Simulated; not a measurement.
How long does r²SCAN take for Tl2TeCl6?

The system is a crystal of composition Tl2TeCl6. A relaxation of cell and atoms at the r²SCAN+rVV10 level (9 atoms, 6×6×4 k mesh) finished in 75 s, on 4 threads of an Arm Neoverse V2. Every run below took under five minutes.

Starting cell: 9 atoms, space group P-3m1, edges of 7.079, 7.079 and 5.855 Å, angles of 90°, 90° and 120°, 28.23 Å³ per atom. Relaxation of cell and atoms, computed with an electronic-structure code. Further output: fields on a grid. Settings: plane waves to 500 eV with PAW; a 6×6×4 k mesh; no spin polarisation. r²SCAN+rVV10 took 75 s on 4 threads of an Arm Neoverse V2. Result: relaxed volume 27.57 Å³/atom, gap 2.37 eV.

Starting cell: 9 atoms, space group P-3m1, edges of 7.192, 7.192 and 5.807 Å, angles of 90°, 90° and 120°, 28.90 Å³ per atom. Relaxation of cell and atoms, run with an electronic-structure code. Settings: plane waves to 420 eV with PAW; a 6×6×4 k mesh; no spin polarisation. PBEsol took 57 s on 4 threads of an Arm Neoverse V1. Result: relaxed volume 28.24 Å³/atom, gap 2.11 eV.

The r²SCAN+rVV10 run was launched with:
    dft run input.yaml --threads 4 --pin off --max-ram 4608MiB --backend cpu --events-out ev --progress --plain --runs-dir out

Times are wall-clock times, each measured once on a shared host, where other jobs can slow it. The times of the program are those of a development build of December 2026. Gaps are read on the k mesh, which can miss the band edges. Results belong to these settings; their convergence is not shown here.
